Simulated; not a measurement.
# Timings for CuNH2: PBE, CCSDT(Q) and more

CuNH2 has 4 atoms, and is taken here as neutral and with spin multiplicity 5, which need not be its ground state. A run at the CCSDT(Q)/def2-SVP level (55 basis functions) took 68 s, on one NVIDIA H100 GPU and 2 threads of an AMD EPYC 7R13 (Zen 3).

Neighbour distances: Cu–N 1.84 Å, N–H 1.02 Å. Single points, run with an electronic-structure code. Settings: def2-SVP (55 functions); unrestricted.

| Method | Energy (hartree) | Correlation energy (hartree) | Dipole (D) | Wall time | Hardware | Notes |
| --- | --- | --- | --- | --- | --- | --- |
| PBE | −1695.54439 | – | – | 17 s | 1 thread, AMD EPYC 7R13 (Zen 3) |  |
| r²SCAN | −1695.83054 | – | 2.20 | 37 s | 1 thread, AMD EPYC 7R13 (Zen 3) | also forces |
| HF | −1694.06534 | – | – | 7.0 s | 1 thread, AMD EPYC 7R13 (Zen 3) |  |
| B3LYP | −1695.91329 | – | – | 15 s | 1 thread, AMD EPYC 7R13 (Zen 3) |  |
| BHLYP | −1695.79595 | – | – | 15 s | 1 thread, AMD EPYC 7R13 (Zen 3) |  |
| PBE0 | −1695.56230 | – | 2.83 | 18 s | 1 thread, AMD EPYC 7R13 (Zen 3) | also forces |
| B2PLYP | −1695.46269 | – | – | 15 s | 1 thread, AMD EPYC 7R13 (Zen 3) | 10 frozen orbitals |
| RPA@PBE | −1694.59447 | −0.63283 | – | 18 s | 1 thread, AMD EPYC 7R13 (Zen 3) | 10 frozen orbitals |
| CCSD(T) | −1694.43774 | −0.37240 | – | 66 s | 1 thread, AMD EPYC 7R13 (Zen 3) | 10 frozen orbitals; also forces |
| CCSDT(Q) | −1694.43841 | −0.37306 | – | 68 s | 1 × NVIDIA H100 + 2 threads, AMD EPYC 7R13 (Zen 3) | 10 frozen orbitals |

No ratio to PBE is drawn for the higher levels, because of different hardware or settings or searches for a lower state. CCSDT(Q) lies 0.67 millihartree below CCSD(T).

The CCSDT(Q) run was launched with `dft run in.yaml --threads 2 --pin off --events-out ev --progress --plain --max-ram 16896MiB --backend cuda --devices 0, --max-vram 18GiB`.

Times are wall-clock times, each measured once on a host shared with other jobs, which makes it rough. Other jobs may have used the GPU too. The program was a development build of December 2026, and later builds may differ in speed. Unless noted, its times include a search for a lower state from other starts. The results hold for the settings shown, and need not be converged.
